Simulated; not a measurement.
# How long does CCSD(T) take for C2H9GaN2?

C2H9GaN2 (SMILES C[CH2][Ga]([NH2])[NH2]) has 14 atoms, and is taken here as neutral and with spin multiplicity 1. A run at the CCSD(T)/def2-SVP level (133 basis functions) finished in 19 s, on 4 threads of an Arm Neoverse V2.

Neighbour distances include: Ga–N 1.82 Å, Ga–C 1.97 Å, C–C 1.53 Å, N–H 1.00 to 1.01 Å. Single points, computed with an electronic-structure code. Hardware for each run: 4 threads of an Arm Neoverse V2.

| Method | Basis | Energy (hartree) | Correlation energy (hartree) | HOMO–LUMO gap (eV) | Dipole (D) | Wall time | Notes |
| --- | --- | --- | --- | --- | --- | --- | --- |
| BLYP-D4 | def2-TZVPP (298 functions) | −2116.11542 | – | 4.63 | – | 2.9 s |  |
| revPBE-D4 | def2-TZVPP (298 functions) | −2115.94065 | – | 4.79 | – | 2.9 s |  |
| B97M-V | def2-TZVPP (298 functions) | −2115.72528 | – | 5.19 | – | 13 s |  |
| r²SCAN-D4 | def2-TZVPP (298 functions) | −2115.99501 | – | 5.58 | 0.16 | 7.0 s | also forces |
| CAM-B3LYP-D4 | def2-TZVPP (298 functions) | −2116.14843 | – | 9.23 | – | 5.5 s |  |
| HSE06-D4 | def2-TZVPP (298 functions) | −2115.63005 | – | 6.21 | – | 5.5 s |  |
| PBE0-D4 | def2-TZVPP (298 functions) | −2115.64220 | – | 6.99 | – | 4.6 s |  |
| B2PLYP | def2-TZVPP (298 functions) | −2115.58708 | – | – | – | 9.0 s | 13 frozen orbitals |
| MP2 | def2-TZVPP (298 functions) | −2114.26960 | −1.02160 | – | – | 6.0 s | 13 frozen orbitals |
| RPA@PBE | def2-TZVPP (298 functions) | −2114.81992 | −1.63930 | – | – | 12 s | 13 frozen orbitals |
| CCSD(T) | def2-SVP (133 functions) | −2113.69394 | −0.91919 | – | – | 19 s | 13 frozen orbitals |

At the same numerical settings on the same kind of machine, B2PLYP/def2-TZVPP took about 3.1 times as long as BLYP-D4/def2-TZVPP, MP2/def2-TZVPP about 2.1 times and RPA@PBE/def2-TZVPP about 4.0 times. No ratio to BLYP-D4/def2-TZVPP is drawn for r²SCAN-D4/def2-TZVPP or CCSD(T)/def2-SVP, since the runs differ in settings.

The CCSD(T)/def2-SVP run was launched with `dft run in.yaml --threads 4 --pin off --events-out ev --progress --plain --max-ram 10444MiB`.

Times are wall-clock times, each measured once on a host shared with other jobs, which makes it rough. The program was a development build of December 2026, and later builds may differ in speed. Unless noted, its times include a search for a lower state from other starts. Results belong to these settings; their convergence is not shown here.
